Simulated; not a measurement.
# The cost of calculations on C4H4FNO

C4H4FNO (SMILES N#CC1(F)COC1) has 11 atoms, and is taken here as neutral and with spin multiplicity 1. A run at the r²SCAN-D4/def2-SVP level (118 basis functions) took 1.4 s, on 2 threads of an Intel Xeon Platinum 8488C (Sapphire Rapids).

Neighbour distances include: C–F 1.37 Å, C–O 1.43 Å, C–N 1.14 Å, C–C 1.45 to 1.54 Å. Single points, run with an electronic-structure code. Each run used 2 threads of an Intel Xeon Platinum 8488C (Sapphire Rapids).

| Method | Basis | Energy (hartree) | HOMO–LUMO gap (eV) | Wall time | Notes |
| --- | --- | --- | --- | --- | --- |
| r²SCAN-D4 | def2-SVP (118 functions) | −384.07626 | 5.54 | 1.4 s | no search from other starts |
| HF | STO-3G (39 functions) | −377.52217 | – | 0.22 s |  |

No ratio is drawn from the two times, since the runs differ in settings.

The r²SCAN-D4/def2-SVP run was launched with `dft run input.yaml --threads 2 --pin off --max-ram 5220MiB --events-out events.jsonl --progress --plain --runs-dir runs`.

Times are wall-clock times, each measured once on a shared host, where other jobs can slow it. The times of the program are those of a development build of December 2026. Unless noted, its times include a search for a lower state from other starts. The results hold for the settings shown, and need not be converged.
